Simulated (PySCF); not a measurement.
# What M06 and M06-2X cost for C7H13NaS

C7H13NaS has 22 atoms, and is taken here as neutral and with spin multiplicity 1. A run at the M06-2X/ma-def2-SVP level (232 basis functions) took 1.9 min in PySCF, on 1 thread of an Intel Xeon at 2.5 GHz. Every run below took under five minutes.

Neighbour distances: Na–S 2.50 Å, C–S 1.78 Å, C–C 1.50 to 1.53 Å, C–H 1.08 to 1.09 Å. Single points, run with PySCF 2.14.0 (with in-house routines). Settings: density fitting. Each run used 1 thread of an Intel Xeon at 2.5 GHz.
- M06 (def2-SV(P), 157 functions): 56 s; energy −834.39762 hartree, HOMO–LUMO gap 2.74 eV, dipole 8.29 D
- M06-2X (ma-def2-SVP, 232 functions): 1.9 min; energy −834.51229 hartree, HOMO–LUMO gap 4.45 eV, dipole 8.48 D

No cost ratio is given, since the runs differ in settings.

Each time is the wall time of a single run on a shared host, where other jobs can slow it. The results hold for the settings shown, and need not be converged.
